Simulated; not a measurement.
# The cost of calculations on Mg2PtAg

The system is a crystal of composition Mg2PtAg. A relaxation of cell and atoms at the r²SCAN level (4 atoms, 12×12×12 k mesh) finished in 1.8 min, on 1 thread of an Arm Neoverse V1.

Starting cell: 4 atoms, space group Fm-3m, edges of 4.592 Å, angles of 60°, 17.11 Å³ per atom. Relaxations of cell and atoms, run with an electronic-structure code. Settings: a 12×12×12 k mesh; no spin polarisation. Each run used 1 thread of an Arm Neoverse V1.
- PBE (plane waves to 420 eV with PAW): 36 s; relaxed volume 17.07 Å³/atom, no gap
- r²SCAN (plane waves to 500 eV with PAW): 1.8 min; relaxed volume 16.57 Å³/atom, no gap

No ratio is drawn from the two times, since the runs differ in settings.

The r²SCAN run was launched with `dft run input.yaml --threads 1 --pin off --max-ram 2560MiB --backend cpu --events-out ev --progress --plain --runs-dir out`.

Each time is the wall time of a single run on a shared host, where other jobs can slow it. The program was a development build of December 2026, and later builds may differ in speed. Results belong to these settings; their convergence is not shown here.
